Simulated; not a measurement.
# The cost of calculations on C2H4FSi

C2H4FSi has 8 atoms, and is taken here with a charge of +1 and with spin multiplicity 1. A run at the CCSD(T)/def2-TZVPP level (191 basis functions) finished in 47 s, on 2 threads of an Arm Neoverse V2.

Neighbour distances: Si–F 1.94 Å, Si–C 1.80 to 1.83 Å, F–H 0.94 Å, C–H 1.09 to 1.10 Å. Single points, computed with an electronic-structure code. Settings: def2-TZVPP (191 functions). Each one ran with 2 threads of an Arm Neoverse V2.
- PBE-D4: 1.9 s; energy −467.16685 hartree
- r²SCAN-D4: 3.5 s; energy −467.39036 hartree
- B3LYP-D4: 2.8 s; energy −467.54286 hartree
- PBE0-D4: 2.9 s; energy −467.19355 hartree, HOMO–LUMO gap 2.47 eV
- ωB97M-V: 21 s; energy −467.43007 hartree
- CCSD(T) (8 frozen orbitals): 47 s; energy −466.74875 hartree, correlation energy −0.73141 hartree

On like hardware and at like settings, r²SCAN-D4 took about 1.8 times as long as PBE-D4, ωB97M-V about 11 times and CCSD(T) about 24 times.

The CCSD(T) run was launched with `dft run in.yaml --threads 2 --pin off --events-out ev --progress --plain --max-ram 4352MiB`.

Each time is the wall time of a single run on a shared host, where other jobs can slow it. The times of the program are those of a development build of December 2026. Unless noted, its times include a search for a lower state from other starts. Results belong to these settings; their convergence is not shown here.
